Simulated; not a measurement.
# SnSiH6S2 at 11 levels of theory: results, times and hardware

SnSiH6S2 (SMILES S[SiH2][SnH2][SH]) has 10 atoms, and is taken here as neutral and with spin multiplicity 1. A run at the CCSD(T)/def2-TZVPP level (260 basis functions) needed 56 s, on 4 threads of an AMD EPYC 9R45 (Zen 5).

Neighbour distances include: Sn–S 2.43 Å, Sn–Si 2.57 Å, Si–S 2.13 Å, Sn–H 1.70 to 1.71 Å. Single points, computed with an electronic-structure code. Settings: core potential. Each one ran with 4 threads of an AMD EPYC 9R45 (Zen 5).

| Method | Basis | Energy (hartree) | Correlation energy (hartree) | HOMO–LUMO gap (eV) | Dipole (D) | Wall time | Notes |
| --- | --- | --- | --- | --- | --- | --- | --- |
| LDA | def2-TZVPP (260 functions) | −1299.58313 | – | 4.08 | – | 0.60 s |  |
| BLYP-D4 | def2-TZVPP (260 functions) | −1303.81245 | – | 4.18 | – | 1.0 s |  |
| B97M-V | def2-TZVPP (260 functions) | −1303.59736 | – | 4.75 | – | 3.3 s |  |
| r²SCAN-D4 | def2-TZVPP (260 functions) | −1303.86992 | – | 4.72 | 1.87 | 1.9 s | also forces |
| HSE06-D4 | def2-TZVPP (260 functions) | −1303.45751 | – | 5.35 | – | 1.8 s |  |
| PBE0-D4 | def2-TZVPP (260 functions) | −1303.48159 | – | 6.10 | – | 1.6 s |  |
| r²SCAN0-D4 | def2-TZVPP (260 functions) | −1303.83095 | – | 6.41 | – | 2.2 s |  |
| PBE-QIDH | def2-TZVPP (260 functions) | −1303.01970 | – | – | – | 2.4 s | 19 frozen orbitals |
| MP2 | def2-QZVPP (472 functions) | −1302.02769 | −1.07197 | – | – | 7.5 s | 19 frozen orbitals |
| RPA@PBE | def2-TZVPP (260 functions) | −1302.20995 | −1.35433 | – | – | 2.3 s | 19 frozen orbitals |
| CCSD(T) | def2-TZVPP (260 functions) | −1301.82916 | −0.90671 | – | – | 56 s | 19 frozen orbitals |

At the same numerical settings on the same kind of machine, PBE-QIDH/def2-TZVPP took about 2.4 times as long as BLYP-D4/def2-TZVPP, RPA@PBE/def2-TZVPP about 2.3 times and CCSD(T)/def2-TZVPP about 56 times. No ratio to BLYP-D4/def2-TZVPP is drawn for r²SCAN-D4/def2-TZVPP or MP2/def2-QZVPP, since the runs differ in settings.

The CCSD(T)/def2-TZVPP run was launched with `dft run in.yaml --threads 4 --pin off --events-out ev --progress --plain --max-ram 10444MiB`.

Each time is the wall time of a single run on a shared host, where other jobs can slow it. The program was a development build of December 2026, and later builds may differ in speed. Unless noted, its times include a search for a lower state from other starts. The results hold for the settings shown, and need not be converged.
